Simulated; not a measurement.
# What LDA and CCSD(T) cost for C6H5Cl3Hf

C6H5Cl3Hf has 15 atoms, and is taken here as neutral and with spin multiplicity 1. A run at the CCSD(T)/def2-TZVPP level (438 basis functions) finished in 62 s, on one NVIDIA H100 GPU and 5 threads of an AMD EPYC 7R13 (Zen 3). Every run below took under five minutes.

Neighbour distances: Hf–Cl 2.33 Å, Hf–C 2.17 to 3.07 Å, C–C 1.39 to 1.40 Å, C–H 1.08 to 1.09 Å. Single points, computed with an electronic-structure code. Settings: core potential. Each one ran with one NVIDIA H100 GPU and 5 threads of an AMD EPYC 7R13 (Zen 3).

| Method | Basis | Energy (hartree) | Correlation energy (hartree) | HOMO–LUMO gap (eV) | Dipole (D) | Wall time | Notes |
| --- | --- | --- | --- | --- | --- | --- | --- |
| LDA | def2-TZVPP (438 functions) | −1653.94519 | – | 3.83 | – | 13 s |  |
| revPBE-D4 | def2-TZVPP (438 functions) | −1660.42948 | – | 3.87 | – | 10 s |  |
| B97M-V | def2-TZVPP (438 functions) | −1660.32488 | – | 4.19 | – | 10 s |  |
| r²SCAN-D4 | def2-TZVPP (438 functions) | −1660.45766 | – | 4.17 | 2.45 | 11 s | also forces |
| HSE06-D4 | def2-TZVPP (438 functions) | −1659.88160 | – | 4.85 | – | 14 s |  |
| LC-ωPBE | def2-TZVPP (438 functions) | −1660.10253 | – | 10.17 | – | 12 s |  |
| PBE0-D4 | def2-TZVPP (438 functions) | −1659.91964 | – | 5.61 | – | 13 s |  |
| PBE-QIDH | def2-TZVPP (438 functions) | −1659.53703 | – | – | – | 15 s | 21 frozen orbitals |
| MP2 | def2-QZVPP (783 functions) | −1658.52239 | −1.98547 | – | – | 15 s | 21 frozen orbitals |
| CCSD(T) | def2-TZVPP (438 functions) | −1658.45738 | −1.96808 | – | – | 62 s | 21 frozen orbitals |

No ratio to LDA/def2-TZVPP is drawn for the higher levels, because of different settings or a GPU on a shared host. A busy host probably lengthened several of these runs.

The CCSD(T)/def2-TZVPP run was launched with `dft run in.yaml --threads 5 --pin off --events-out ev --progress --plain --max-ram 66560MiB --backend cuda --devices 0, --max-vram 37GiB`.

Each time is the wall time of a single run on a shared host, where other jobs can slow it. Other jobs may have used the GPU too. The times of the program are those of a development build of December 2026. Unless noted, its times include a search for a lower state from other starts. Results belong to these settings; their convergence is not shown here.
